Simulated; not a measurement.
The cost of calculations on C2H2F2O

C2H2F2O (SMILES FCF.[C-]#[O+]) has 7 atoms, and is taken here as neutral and with spin multiplicity 1. A run at the CCSD(T)/def2-TZVPPD level (228 basis functions) finished in 55 s, on 4 threads of an Intel Xeon Platinum 8375C (Ice Lake). Every run below took under a minute.

Neighbour distances: C–F 1.35 Å, C–O 1.12 Å, C–H 1.09 Å. No bond of normal length joins CO and CH2F2, which come within 3.02 Å. Single points, computed with an electronic-structure code. Each one ran with 4 threads of an Intel Xeon Platinum 8375C (Ice Lake).

Method     Basis                        Energy (hartree)  Correlation energy (hartree)  HOMO–LUMO gap (eV)  Wall time  Notes
BLYP-D4    def2-TZVPPD (228 functions)  −352.41836        –                             –                   1.2 s
PBE-D4     def2-TZVPPD (228 functions)  −352.09270        –                             –                   1.1 s
B97M-V     def2-TZVPPD (228 functions)  −352.36134        –                             –                   3.5 s
r²SCAN-D4  def2-TZVPPD (228 functions)  −352.28856        –                             –                   1.8 s
HF         STO-3G (27 functions)        −345.84914        –                             –                   0.10 s
B3LYP-D4   def2-TZVPPD (228 functions)  −352.46591        –                             –                   1.6 s
HSE06-D4   def2-TZVPPD (228 functions)  −352.07614        –                             –                   1.9 s
PBE0-D4    def2-TZVPPD (228 functions)  −352.09168        –                             9.30                1.6 s
B2PLYP     def2-TZVPPD (228 functions)  −352.24570        –                             –                   3.1 s      5 frozen orbitals
MP2        def2-QZVPPD (390 functions)  −351.92179        −1.11135                      –                   8.0 s      5 frozen orbitals
CCSD(T)    def2-TZVPPD (228 functions)  −351.87863        −1.08260                      –                   55 s       5 frozen orbitals

On like hardware and at like settings, PBE0-D4/def2-TZVPPD took about 1.5 times as long as PBE-D4/def2-TZVPPD, B2PLYP/def2-TZVPPD about 2.8 times and CCSD(T)/def2-TZVPPD about 50 times. No ratio to PBE-D4/def2-TZVPPD is drawn for MP2/def2-QZVPPD, since the runs differ in settings.

The CCSD(T)/def2-TZVPPD run was launched with:
    dft run in.yaml --threads 4 --pin off --events-out ev --progress --plain --max-ram 9574MiB

Times are wall-clock times, each measured once on a host shared with other jobs, which makes it rough. The times of the program are those of a development build of December 2026. Unless noted, its times include a search for a lower state from other starts. Results belong to these settings; their convergence is not shown here.
